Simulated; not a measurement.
# NbH3SO3 at 3 levels of theory: results, times and hardware

NbH3SO3 has 8 atoms, and is taken here as neutral and with spin multiplicity 3, which need not be its ground state. A run at the PBE0-D4/def2-TZVP level (188 basis functions) needed 6.5 s, on 4 threads of an AMD EPYC 9R45 (Zen 5). Every run below took under ten seconds.

Neighbour distances: Nb–S 2.15 Å, Nb–O 1.88 Å, O–H 0.96 Å. Single points, run with an electronic-structure code. Settings: def2-TZVP (188 functions); unrestricted; no search from other starts; core potential. Each run used 4 threads of an AMD EPYC 9R45 (Zen 5).
- PBE-D4 (started from an earlier run): 3.3 s; energy −682.48809 hartree
- r²SCAN-D4 (started from an earlier run): 9.0 s; energy −682.76235 hartree
- PBE0-D4: 6.5 s; energy −682.47365 hartree

No ratio to PBE-D4 is drawn for r²SCAN-D4 or PBE0-D4, because of different settings or a start from an earlier run.

The PBE0-D4 run was launched with `dft run in.yaml --threads 4 --pin off --events-out ev --progress --plain --max-ram 3916MiB`.

Times are wall-clock times, each measured once on a shared host, where other jobs can slow it. The times of the program are those of a development build of December 2026. Results belong to these settings; their convergence is not shown here.
